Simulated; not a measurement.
# The cost of calculations on Si3HOF

Si3HOF has 6 atoms, and is taken here as neutral and with spin multiplicity 1. A run at the MP2/def2-TZVPP level (202 basis functions) needed 7.5 s, on 1 thread of an Intel Xeon 6975P-C (Granite Rapids). Every run below took under ten seconds.

Neighbour distances: Si–Si 2.30 to 2.75 Å, Si–F 1.88 to 1.94 Å, Si–O 1.70 to 1.72 Å, Si–H 1.50 Å. Single points, computed with an electronic-structure code. Hardware for each run: 1 thread of an Intel Xeon 6975P-C (Granite Rapids).

| Method | Basis | Energy (hartree) | Correlation energy (hartree) | HOMO–LUMO gap (eV) | Dipole (D) | Wall time | Notes |
| --- | --- | --- | --- | --- | --- | --- | --- |
| PBE0 | def2-TZVPD (218 functions) | −1043.74325 | – | 3.94 | 1.04 | 8.7 s | also forces |
| MP2 | def2-TZVPP (202 functions) | −1042.59700 | −0.80848 | – | – | 7.5 s | 17 frozen orbitals |
| CCSD(T) | def2-SVP (87 functions) | −1041.93994 | −0.68951 | – | – | 6.3 s | 17 frozen orbitals |

No ratio to PBE0/def2-TZVPD is drawn for MP2/def2-TZVPP or CCSD(T)/def2-SVP, since the runs differ in settings.

The MP2/def2-TZVPP run was launched with `dft run input.yaml --threads 1 --pin off --max-ram 2610MiB --events-out events.jsonl --progress --plain --runs-dir runs`.

Times are wall-clock times, each measured once on a shared host, where other jobs can slow it. The program was a development build of December 2026, and later builds may differ in speed. Unless noted, its times include a search for a lower state from other starts. The results hold for the settings shown, and need not be converged.
